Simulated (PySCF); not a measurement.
# Timings for C2H4B2O: KT3 and PBE0

C2H4B2O (SMILES BOBC#C) has 9 atoms, and is taken here as neutral and with spin multiplicity 1. An NMR calculation at the PBE0/pcSseg-1 level (105 basis functions) needed 9.2 s in PySCF, on 1 thread of an Arm Neoverse N1. Every run below took under a minute.

Neighbour distances include: B–O 1.33 to 1.34 Å, C–C 1.22 Å, B–C 1.53 Å, C–H 1.08 Å. NMR calculations, computed with PySCF 2.14.0 (with in-house routines). Settings: density fitting. Each run used 1 thread of an Arm Neoverse N1.
- KT3 (pcSseg-2, 236 functions): 42 s; mean C shielding 91.5 ppm, mean H shielding 26.72 ppm, HOMO–LUMO gap 4.67 eV
- PBE0 (pcSseg-1, 105 functions; continuum solvent, water): 9.2 s; mean C shielding 84.2 ppm, mean H shielding 26.38 ppm, HOMO–LUMO gap 6.87 eV

No cost ratio is given, since the runs differ in settings.

Times are wall-clock times, each measured once on a host shared with other jobs, which makes it rough. Results belong to these settings; their convergence is not shown here.
